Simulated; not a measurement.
# SiHSeO at 6 levels of theory: results, times and hardware

SiHSeO has 4 atoms, and is taken here as neutral and with spin multiplicity 2. A run at the CCSD(T)/def2-TZVPP level (135 basis functions) needed 91 s, on 2 threads of an Intel Xeon Platinum 8259CL (Cascade Lake). Every run below took under five minutes.

Neighbour distances: Si–O 1.51 Å, Se–H 1.47 Å. No bond of normal length joins SiO and HSe, which come within 2.83 Å. Single points, computed with an electronic-structure code. Settings: def2-TZVPP (135 functions); unrestricted. Each one ran with 2 threads of an Intel Xeon Platinum 8259CL (Cascade Lake).

| Method | Energy (hartree) | Correlation energy (hartree) | Wall time | Notes |
| --- | --- | --- | --- | --- |
| PBE-D4 | −2766.30130 | – | 5.0 s |  |
| r²SCAN-D4 | −2766.80524 | – | 12 s |  |
| B3LYP-D4 | −2766.94805 | – | 7.5 s |  |
| PBE0-D4 | −2766.39371 | – | 12 s |  |
| ωB97M-V | −2766.71797 | – | 33 s |  |
| CCSD(T) | −2764.87950 | −0.62719 | 91 s | 15 frozen orbitals |

No ratio to PBE-D4 is drawn for the higher levels, because of different settings or searches for a lower state.

The CCSD(T) run was launched with `dft run in.yaml --threads 2 --pin off --events-out ev --progress --plain --max-ram 4352MiB`.

Times are wall-clock times, each measured once on a shared host, where other jobs can slow it. The program was a development build of December 2026, and later builds may differ in speed. Unless noted, its times include a search for a lower state from other starts. The results hold for the settings shown, and need not be converged.
